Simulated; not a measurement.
# Timings for Al2H3Cl: LDA, CCSD(T) and more

Al2H3Cl (SMILES [AlH2][AlH][Cl]) has 6 atoms, and is taken here as neutral and with spin multiplicity 1. A run at the CCSD(T)/def2-TZVPP level (168 basis functions) took 14 s, on 2 threads of an Arm Neoverse V2. Every run below took under a minute.

Neighbour distances: Al–Cl 2.11 Å, Al–Al 2.60 Å, Al–H 1.59 Å. Single points, run with an electronic-structure code. Hardware for each run: 2 threads of an Arm Neoverse V2.

| Method | Basis | Energy (hartree) | Correlation energy (hartree) | HOMO–LUMO gap (eV) | Dipole (D) | Wall time | Notes |
| --- | --- | --- | --- | --- | --- | --- | --- |
| LDA | def2-TZVPP (168 functions) | −943.29446 | – | 2.31 | – | 0.85 s |  |
| revPBE-D4 | def2-TZVPP (168 functions) | −946.74237 | – | 2.50 | – | 1.6 s |  |
| B97M-V | def2-TZVPP (168 functions) | −946.69613 | – | 2.68 | – | 7.0 s |  |
| r²SCAN-D4 | def2-TZVPP (168 functions) | −946.83529 | – | 2.84 | 1.38 | 3.8 s | also forces |
| BHLYP-D4 | def2-TZVPP (168 functions) | −946.93594 | – | 5.96 | – | 2.1 s |  |
| HSE06-D4 | def2-TZVPP (168 functions) | −946.52273 | – | 3.45 | – | 2.2 s |  |
| PBE0-D4 | def2-TZVPP (168 functions) | −946.54318 | – | 4.21 | – | 2.0 s |  |
| PBE-QIDH | def2-TZVPP (168 functions) | −946.27903 | – | – | – | 3.4 s | 15 frozen orbitals |
| MP2 | def2-QZVPP (300 functions) | −945.55617 | −0.37214 | – | – | 8.0 s | 15 frozen orbitals |
| RPA@PBE | def2-TZVPP (168 functions) | −945.76216 | −0.64553 | – | – | 2.8 s | 15 frozen orbitals |
| CCSD(T) | def2-TZVPP (168 functions) | −945.55907 | −0.40201 | – | – | 14 s | 15 frozen orbitals |

On like hardware and at like settings, PBE-QIDH/def2-TZVPP took about 2.2 times as long as revPBE-D4/def2-TZVPP, RPA@PBE/def2-TZVPP about 1.8 times and CCSD(T)/def2-TZVPP about 8.7 times. No ratio to revPBE-D4/def2-TZVPP is drawn for r²SCAN-D4/def2-TZVPP or MP2/def2-QZVPP, since the runs differ in settings.

The CCSD(T)/def2-TZVPP run was launched with `dft run in.yaml --threads 2 --pin off --events-out ev --progress --plain --max-ram 4352MiB`.

Each time is the wall time of a single run on a host shared with other jobs, which makes it rough. The times of the program are those of a development build of December 2026. Unless noted, its times include a search for a lower state from other starts. Results belong to these settings; their convergence is not shown here.
